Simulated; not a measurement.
# Timings for Ge6Bi: PBE, RPA@PBE and more

Ge6Bi has 7 atoms, and is taken here with a charge of +1 and with spin multiplicity 1. A run at the RPA@PBE/def2-SVP level (218 basis functions) finished in 17 s, on 4 threads of an Arm Neoverse V1, building on an earlier run. Every run below took under a minute.

Neighbour distances: Ge–Bi 2.93 to 3.30 Å, Ge–Ge 2.48 Å. Single points, computed with an electronic-structure code. Settings: no search from other starts; core potential; started from an earlier run. Each run used 4 threads of an Arm Neoverse V1.
- PBE-D4 (def2-SVP, 218 functions): 6.0 s; energy −12673.23995 hartree, HOMO–LUMO gap 2.39 eV
- r²SCAN-D4 (def2-TZVP, 338 functions): 26 s; energy −12676.66117 hartree, HOMO–LUMO gap 2.58 eV
- PBE0-D4 (def2-SVP, 218 functions): 15 s; energy −12673.49265 hartree, HOMO–LUMO gap 3.67 eV
- MP2 (def2-SVP, 218 functions; 58 frozen orbitals): 19 s; energy −12665.50511 hartree, correlation energy −1.46713 hartree
- RPA@PBE (def2-SVP, 218 functions; 58 frozen orbitals): 17 s; energy −12665.92003 hartree, correlation energy −1.99994 hartree

No ratio to PBE-D4/def2-SVP is drawn for the higher levels, because of different settings or a start from an earlier run.

The RPA@PBE/def2-SVP run was launched with `dft run in.yaml --threads 4 --pin off --events-out ev --progress --plain --max-ram 4787MiB`.

Each time is the wall time of a single run on a shared host, where other jobs can slow it. The times of the program are those of a development build of December 2026. The results hold for the settings shown, and need not be converged.
